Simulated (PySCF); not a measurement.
# The cost of calculations on PH3F

PH3F (SMILES F[PH3+]) has 5 atoms, and is taken here with a charge of +1 and with spin multiplicity 3, which need not be its ground state. A run at the CISD/STO-3G level (17 basis functions) finished in 0.89 s in PySCF, on 1 thread of an Arm Neoverse V1. Every run below took under a minute.

Neighbour distances: P–F 1.56 Å, P–H 1.38 Å. Single points, computed with PySCF 2.14.0. Settings: STO-3G (17 functions); unrestricted. Each run used 1 thread of an Arm Neoverse V1.

| Method | Energy (hartree) | Correlation energy (hartree) | Wall time | Notes |
| --- | --- | --- | --- | --- |
| PBE | −436.81226 | – | 12 s |  |
| r²SCAN | −437.03834 | – | 11 s |  |
| B3LYP | −437.07994 | – | 12 s |  |
| M06-2X | −437.08576 | – | 11 s |  |
| PBE0 | −436.88219 | – | 6.0 s |  |
| B2PLYP | −436.82110 | – | 5.7 s | 6 frozen orbitals |
| MP2 | −436.19641 | −0.03832 | 0.85 s | 6 frozen orbitals |
| CISD | −436.21687 | −0.05878 | 0.89 s | 6 frozen orbitals |

On like hardware and at like settings, r²SCAN took about as long as PBE, PBE0 about 0.51 times as long and B2PLYP about 0.49 times as long. A ratio under one can come from fewer iterations or a quieter host. No ratio to PBE is drawn for MP2 or CISD, because of a very short run.

The CISD run was launched with `OMP_NUM_THREADS=1 python calc.py`.

Times are wall-clock times, each measured once on a host shared with other jobs, which makes it rough. Results belong to these settings; their convergence is not shown here.
